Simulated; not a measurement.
# The cost of calculations on CFOS

CFOS (SMILES F[C]O[S-]) has 4 atoms, and is taken here with a charge of −1 and with spin multiplicity 1. A run at the r²SCAN-D4/def2-SVPD level (93 basis functions) needed 5.1 s, on 1 thread of an AMD EPYC (Zen 3).

Neighbour distances: S–O 1.73 Å, C–F 1.42 Å, C–O 1.24 Å. Single points, run with an electronic-structure code. Hardware for each run: 1 thread of an AMD EPYC (Zen 3).
- r²SCAN-D4 (def2-SVPD, 93 functions; no search from other starts): 5.1 s; energy −610.92479 hartree
- HF (STO-3G, 24 functions): 0.42 s; energy −602.21106 hartree

No cost ratio is given, since the runs differ in settings.

The r²SCAN-D4/def2-SVPD run was launched with `dft run input.yaml --threads 1 --pin off --max-ram 2610MiB --events-out events.jsonl --progress --plain --runs-dir runs`.

Each time is the wall time of a single run on a host shared with other jobs, which makes it rough. The times of the program are those of a development build of December 2026. Unless noted, its times include a search for a lower state from other starts. Results belong to these settings; their convergence is not shown here.
